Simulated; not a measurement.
Timings for Cu2Al: PBE, r²SCAN and more

The system is a crystal of composition Cu2Al. A run at the r²SCAN level (6 atoms, 12×12×8 k mesh) needed 1.8 min, on 1 thread of an Intel Xeon 6975P-C (Granite Rapids). Every run below took under five minutes.

Cell: 6 atoms, space group P6_3/mmc, edges of 4.185, 4.185 and 5.095 Å, angles of 90°, 90° and 120°, 12.88 Å³ per atom. Single points with forces, stress, bands on a path, DOS, Bader charges and populations, computed with an electronic-structure code. Settings: a 12×12×8 k mesh; no spin polarisation. Hardware for each run: 1 thread of an Intel Xeon 6975P-C (Granite Rapids).

Method  Basis        Gap (eV)  Pressure (GPa)  Wall time  Notes
LDA     PAW, 420 eV  none      −10.0           77 s
PBE     PAW, 420 eV  none      0.0             88 s       also fields on a grid
r²SCAN  PAW, 500 eV  none      −4.8            1.8 min

No ratio to PBE is drawn for r²SCAN, since the runs differ in settings.

The r²SCAN run was launched with:
    dft run input.yaml --threads 1 --pin off --max-ram 2560MiB --backend cpu --events-out ev --progress --plain --runs-dir out

Times are wall-clock times, each measured once on a host shared with other jobs, which makes it rough. The program was a development build of December 2026, and later builds may differ in speed. The results hold for the settings shown, and need not be converged.
